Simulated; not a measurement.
# Timings for C3H4ClSi: BLYP, PBE0 and more

C3H4ClSi has 9 atoms, and is taken here with a charge of +1 and with spin multiplicity 1. A run at the PBE0/cc-pVTZ level (214 basis functions) needed 5.5 s, on 4 threads of an Arm Neoverse V2. Every run below took under ten seconds.

Neighbour distances include: Si–Cl 2.05 Å, Si–C 1.83 to 1.85 Å, C–C 1.21 Å, Si–H 1.48 Å. Single points, run with an electronic-structure code. Hardware for each run: 4 threads of an Arm Neoverse V2.

| Method | Basis | Energy (hartree) | Wall time | Notes |
| --- | --- | --- | --- | --- |
| BLYP-D3(BJ) | def2-mTZVPP (131 functions) | −865.91703 | 6.0 s | also forces |
| PBE0 | cc-pVTZ (214 functions) | −867.34102 | 5.5 s | scalar-relativistic |
| r²SCAN0-D3(BJ)-ATM | 6-31G (61 functions) | −865.56857 | 2.4 s |  |

No ratio to BLYP-D3(BJ)/def2-mTZVPP is drawn for PBE0/cc-pVTZ or r²SCAN0-D3(BJ)-ATM/6-31G, since the runs differ in settings.

The PBE0/cc-pVTZ run was launched with `dft run in.yaml --threads 4 --pin off --events-out ev --progress --plain --max-ram 10444MiB`.

Times are wall-clock times, each measured once on a shared host, where other jobs can slow it. The times of the program are those of a development build of December 2026. Unless noted, its times include a search for a lower state from other starts. The results hold for the settings shown, and need not be converged.
